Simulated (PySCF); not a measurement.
# What OLYP and PBE0 cost for C7H6O3

C7H6O3 (SMILES C=C(C(=O)O)c1ccco1) has 16 atoms, and is taken here as neutral and with spin multiplicity 1. An NMR calculation at the PBE0/pcSseg-1 level (200 basis functions) needed 65 s in PySCF, on 1 thread of an Arm Neoverse N1. Every run below took under five minutes.

Neighbour distances: C–O 1.21 to 1.36 Å, C–C 1.34 to 1.49 Å, O–H 0.97 Å, C–H 1.07 to 1.08 Å. NMR calculations, computed with PySCF 2.14.0 (with in-house routines). Settings: pcSseg-1 (200 functions); density fitting. Each one ran with 1 thread of an Arm Neoverse N1.

| Method | Mean C shielding (ppm) | Mean H shielding (ppm) | HOMO–LUMO gap (eV) | Wall time | Notes |
| --- | --- | --- | --- | --- | --- |
| OLYP | 50.8 | 24.91 | 2.90 | 67 s |  |
| PBE0 | 46.8 | 24.66 | 4.65 | 65 s | also field gradients, a triplet excitation and fields on a grid |

No ratio is drawn from the two times, since the runs differ in settings.

Times are wall-clock times, each measured once on a host shared with other jobs, which makes it rough. Results belong to these settings; their convergence is not shown here.
